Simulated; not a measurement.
Timings for Mg2CdSe3: PBE and r²SCAN

The system is a crystal of composition Mg2CdSe3. A run at the r²SCAN level (6 atoms, 6×6×4 k mesh) finished in 22 s, on 4 threads of an AMD EPYC 7R43 (Zen 3), building on an earlier run. Every run below took under a minute.

Cell: 6 atoms, space group P3m1, edges of 4.291, 4.291 and 10.482 Å, angles of 90°, 90° and 120°, 27.86 Å³ per atom. Single points, computed with an electronic-structure code. Settings: no spin polarisation. Hardware for each run: 4 threads of an AMD EPYC 7R43 (Zen 3).

Method  Basis        k mesh  Gap (eV)  Pressure (GPa)  Wall time  Notes
PBE     PAW, 420 eV  6×6×2   1.49      0.0             3.0 s      also forces and stress
r²SCAN  PAW, 500 eV  6×6×4   2.03      –               22 s       started from an earlier run; also bands on a path

No cost ratio is given, since the runs differ in settings.

The r²SCAN run was launched with:
    dft run input.yaml --threads 4 --pin off --max-ram 8192MiB --backend cpu --events-out ev --progress --plain --runs-dir out

Each time is the wall time of a single run on a host shared with other jobs, which makes it rough. The times of the program are those of a development build of December 2026. Gaps are read on the k mesh, which can miss the band edges. The results hold for the settings shown, and need not be converged.
